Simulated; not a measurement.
# Timings for Sn2SeF6: PBE, PBE0 and more

Sn2SeF6 has 9 atoms, and is taken here with a charge of −1 and with spin multiplicity 2. A run at the PBE0-D4/def2-SVP level (168 basis functions) finished in 10 s, on 4 threads of an AMD EPYC 7R43 (Zen 3). Every run below took under a minute.

Neighbour distances: Sn–Sn 3.40 Å, Sn–Se 2.47 to 2.59 Å, Sn–F 1.91 to 2.32 Å. Single points, run with an electronic-structure code. Settings: def2-SVP (168 functions); unrestricted; no search from other starts; core potential. Each one ran with 4 threads of an AMD EPYC 7R43 (Zen 3).
- PBE-D4 (started from an earlier run): 4.9 s; energy −3427.83366 hartree
- BHLYP-D4 (started from an earlier run): 11 s; energy −3428.36812 hartree
- PBE0-D4: 10 s; energy −3427.90817 hartree

No ratio to PBE-D4 is drawn for BHLYP-D4 or PBE0-D4, because of different settings or a start from an earlier run. The highest filled level lies above zero in at least one run, where the extra charge is then held only by the finite basis.

The PBE0-D4 run was launched with `dft run in.yaml --threads 4 --pin off --events-out ev --progress --plain --max-ram 4787MiB`.

Each time is the wall time of a single run on a host shared with other jobs, which makes it rough. The program was a development build of December 2026, and later builds may differ in speed. Results belong to these settings; their convergence is not shown here.
